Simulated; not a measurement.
# What PBE and CCSD(T) cost for C2H7O

C2H7O has 10 atoms, and is taken here with a charge of +1 and with spin multiplicity 1. A run at the CCSD(T)/def2-TZVPP level (191 basis functions) took 40 s, on 2 threads of an Arm Neoverse V2. Every run below took under a minute.

Neighbour distances include: C–O 1.25 Å, C–C 1.45 Å, O–H 0.99 Å, C–H 1.09 to 1.10 Å. No bond of normal length joins C2H5O and H2, which come within 1.75 Å. Single points, computed with an electronic-structure code. Settings: def2-TZVPP (191 functions). Each one ran with 2 threads of an Arm Neoverse V2.

| Method | Energy (hartree) | Correlation energy (hartree) | HOMO–LUMO gap (eV) | Wall time | Notes |
| --- | --- | --- | --- | --- | --- |
| PBE-D4 | −155.18919 | – | – | 1.4 s |  |
| r²SCAN-D4 | −155.29164 | – | – | 2.9 s |  |
| B3LYP-D4 | −155.39701 | – | – | 1.9 s |  |
| PBE0-D4 | −155.20038 | – | 8.42 | 1.9 s |  |
| ωB97M-V | −155.29904 | – | – | 6.0 s |  |
| CCSD(T) | −155.07393 | −0.64245 | – | 40 s | 3 frozen orbitals |

On like hardware and at like settings, r²SCAN-D4 took about 2.0 times as long as PBE-D4, ωB97M-V about 4.3 times and CCSD(T) about 29 times.

The CCSD(T) run was launched with `dft run in.yaml --threads 2 --pin off --events-out ev --progress --plain --max-ram 4352MiB`.

Each time is the wall time of a single run on a shared host, where other jobs can slow it. The times of the program are those of a development build of December 2026. Unless noted, its times include a search for a lower state from other starts. The results hold for the settings shown, and need not be converged.
